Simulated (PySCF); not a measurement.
# What PW91 and PBE0 cost for C5H6ClF

C5H6ClF (SMILES C=C(F)CC(=C)Cl) has 13 atoms, and is taken here as neutral and with spin multiplicity 1. An NMR calculation at the PBE0/pcSseg-1 level (156 basis functions) finished in 18 s in PySCF, on 1 thread of an Arm Neoverse V2.

Neighbour distances: C–Cl 1.73 Å, C–F 1.35 Å, C–C 1.32 to 1.50 Å, C–H 1.07 to 1.09 Å. NMR calculations with field gradients, run with PySCF 2.14.0 (with in-house routines). Settings: density fitting. Each one ran with 1 thread of an Arm Neoverse V2.
- PW91 (cc-pVDZ, 132 functions; also a triplet excitation): 18 s; mean C shielding 83.3 ppm, mean H shielding 27.44 ppm, HOMO–LUMO gap 4.89 eV
- PBE0 (pcSseg-1, 156 functions; also fields on a grid): 18 s; mean C shielding 68.0 ppm, mean H shielding 27.26 ppm, HOMO–LUMO gap 7.09 eV

No ratio is drawn from the two times, since the runs differ in settings.

Each time is the wall time of a single run on a shared host, where other jobs can slow it. Results belong to these settings; their convergence is not shown here.
